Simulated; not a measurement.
# C4H12FInN2: results and run times by method

C4H12FInN2 (SMILES C[N](C)[In]([F])[N](C)C) has 20 atoms, and is taken here as neutral and with spin multiplicity 1. A run at the CCSD(T)/def2-TZVPP level (435 basis functions) took 47 s, on one NVIDIA H100 GPU and 4 threads of an AMD EPYC 7R13 (Zen 3).

Neighbour distances: In–F 1.96 Å, In–N 2.00 Å, C–N 1.44 Å, C–H 1.09 to 1.10 Å. Single points, computed with an electronic-structure code. Settings: core potential. Each one ran with one NVIDIA H100 GPU and 4 threads of an AMD EPYC 7R13 (Zen 3).

| Method | Basis | Energy (hartree) | Correlation energy (hartree) | HOMO–LUMO gap (eV) | Dipole (D) | Wall time | Notes |
| --- | --- | --- | --- | --- | --- | --- | --- |
| LDA | def2-TZVPP (435 functions) | −555.93544 | – | 2.49 | – | 4.2 s |  |
| BLYP-D4 | def2-TZVPP (435 functions) | −559.14102 | – | 2.60 | – | 3.1 s |  |
| B97M-V | def2-TZVPP (435 functions) | −559.23775 | – | 2.99 | – | 6.0 s |  |
| r²SCAN-D4 | def2-TZVPP (435 functions) | −559.16132 | – | 3.04 | 3.19 | 3.8 s | also forces |
| HSE06-D4 | def2-TZVPP (435 functions) | −558.85908 | – | 4.02 | – | 3.1 s |  |
| PBE0-D4 | def2-TZVPP (435 functions) | −558.88099 | – | 4.79 | – | 3.1 s |  |
| ωB97X-V | def2-TZVPP (435 functions) | −559.15898 | – | 9.12 | – | 4.5 s |  |
| B2PLYP | def2-TZVPP (435 functions) | −558.78430 | – | – | – | 4.4 s | 11 frozen orbitals |
| MP2 | def2-QZVPP (841 functions) | −558.13245 | −1.96065 | – | – | 6.0 s | 11 frozen orbitals |
| RPA@PBE | def2-TZVPP (435 functions) | −558.68607 | −2.63937 | – | – | 10 s | 11 frozen orbitals |
| CCSD(T) | def2-TZVPP (435 functions) | −557.93415 | −1.78231 | – | – | 47 s | 11 frozen orbitals |

No ratio to LDA/def2-TZVPP is drawn for the higher levels, because of different settings or a GPU on a shared host.

The CCSD(T)/def2-TZVPP run was launched with `dft run in.yaml --threads 4 --pin off --events-out ev --progress --plain --max-ram 66560MiB --backend cuda --devices 0, --max-vram 37GiB`.

Each time is the wall time of a single run on a shared host, where other jobs can slow it. Other jobs may have used the GPU too. The times of the program are those of a development build of December 2026. Unless noted, its times include a search for a lower state from other starts. Results belong to these settings; their convergence is not shown here.
